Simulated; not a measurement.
Si48C46N at 5 levels of theory: results, times and hardware

The system is a supercell of composition Si48C46N with a charge of −1 per cell. A run at the HSE06 level (95 atoms, 1×1×1 k mesh) needed 21 s, on one NVIDIA H100 GPU and 4 threads of an AMD EPYC 7R13 (Zen 3). Every run below took under a minute.

Cell: 95 atoms, edges of 9.234, 10.663 and 10.076 Å, angles of 90°, 10.44 Å³ per atom. Single points with forces, populations and analysis of states, run with an electronic-structure code. Settings: no spin polarisation. Hardware for each run: one NVIDIA H100 GPU and 4 threads of an AMD EPYC 7R13 (Zen 3).

Method  Basis        k mesh         Gap (eV)  Largest force (eV/Å)  Wall time  Notes
LDA     PAW, 420 eV  1×1×1 shifted  1.08      0.131                 2.8 s      symmetry off
PBE     PAW, 420 eV  1×1×1 shifted  1.12      0.128                 3.1 s      symmetry off
r²SCAN  PAW, 500 eV  1×1×1 shifted  1.34      0.378                 5.2 s      symmetry off
HSE06   PAW, 420 eV  1×1×1          1.36      0.709                 21 s
PBE0    PAW, 420 eV  1×1×1 shifted  2.55      0.282                 24 s       symmetry off

No ratio to PBE is drawn for r²SCAN, HSE06 or PBE0, because of different settings or a GPU on a shared host. From PBE to PBE0 the gap goes from 1.12 to 2.55 eV.

The HSE06 run was launched with:
    dft run in.yaml --threads 4 --pin off --max-ram 42750MiB --runs-dir r --events-out ev --progress --plain --backend cuda --devices 0, --max-vram 37GiB

Times are wall-clock times, each measured once on a shared host, where other jobs can slow it. Other jobs may have used the GPU too. The times of the program are those of a development build of December 2026. Gaps lie between the cell's highest filled and lowest empty level on the k mesh. Results belong to these settings; their convergence is not shown here.
